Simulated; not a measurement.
# In35Se36 at 3 levels of theory: results, times and hardware

The system is a supercell of composition In35Se36. A run at the HSE06 level (71 atoms, 1×1×1 shifted k mesh) finished in 2.4 min, on one NVIDIA H100 GPU and 5 threads of an AMD EPYC 7R13 (Zen 3), building on an earlier run. Every run below took under five minutes.

Cell: 71 atoms, edges of 11.921, 11.921 and 16.895 Å, angles of 76.4°, 76.4° and 60°, 28.18 Å³ per atom. Single points with forces, computed with an electronic-structure code. Settings: spin-polarised; total moment held. Each one ran with one NVIDIA H100 GPU and 5 threads of an AMD EPYC 7R13 (Zen 3).
- PBEsol (plane waves to 420 eV with PAW (an earlier set); 2×2×2 shifted mesh; started from an earlier run; also populations, field gradients and analysis of states): 42 s; no gap, largest force 0.152 eV/Å, net moment 1.00 μB
- r²SCAN (plane waves to 500 eV with PAW (an earlier set); 2×2×2 shifted mesh): 15 s; no gap, largest force 0.272 eV/Å, net moment 1.00 μB
- HSE06 (plane waves to 420 eV with PAW (an earlier set); 1×1×1 shifted mesh; started from an earlier run; also populations, field gradients and analysis of states): 2.4 min; largest force 0.230 eV/Å

No ratio to PBEsol is drawn for r²SCAN or HSE06, since the runs differ in settings. At one k point in this cell, the results of HSE06 may be off.

Each time is the wall time of a single run on a host shared with other jobs, which makes it rough. Other jobs may have used the GPU too. The times of the program are those of a development build of December 2026. With spin, its times can include a search for a lower state. The results hold for the settings shown, and need not be converged.
